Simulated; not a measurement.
# C3H6Al at 6 levels of theory: results, times and hardware

C3H6Al has 10 atoms, and is taken here with a charge of +1 and with spin multiplicity 1. A run at the CCSD(T)/def2-TZVPP level (219 basis functions) finished in 2.0 min, on 2 threads of an Intel Xeon at 2.5 GHz. Every run below took under five minutes.

Neighbour distances: Al–C 2.41 Å, C–C 1.35 to 1.47 Å, C–H 1.09 to 1.10 Å. Single points, run with an electronic-structure code. Settings: def2-TZVPP (219 functions). Each one ran with 2 threads of an Intel Xeon at 2.5 GHz.

| Method | Energy (hartree) | Correlation energy (hartree) | HOMO–LUMO gap (eV) | Wall time | Notes |
| --- | --- | --- | --- | --- | --- |
| PBE-D4 | −359.83036 | – | – | 6.0 s |  |
| r²SCAN-D4 | −360.01690 | – | – | 9.1 s |  |
| B3LYP-D4 | −360.16946 | – | – | 8.0 s |  |
| PBE0-D4 | −359.86761 | – | 5.10 | 8.0 s |  |
| ωB97M-V | −360.04956 | – | – | 19 s |  |
| CCSD(T) | −359.42320 | −0.61238 | – | 2.0 min | 8 frozen orbitals |

With matching settings and hardware, r²SCAN-D4 took about 1.5 times as long as PBE-D4, ωB97M-V about 3.2 times and CCSD(T) about 20 times.

The CCSD(T) run was launched with `dft run in.yaml --threads 2 --pin off --events-out ev --progress --plain --max-ram 4352MiB`.

Times are wall-clock times, each measured once on a shared host, where other jobs can slow it. The times of the program are those of a development build of December 2026. Unless noted, its times include a search for a lower state from other starts. The results hold for the settings shown, and need not be converged.
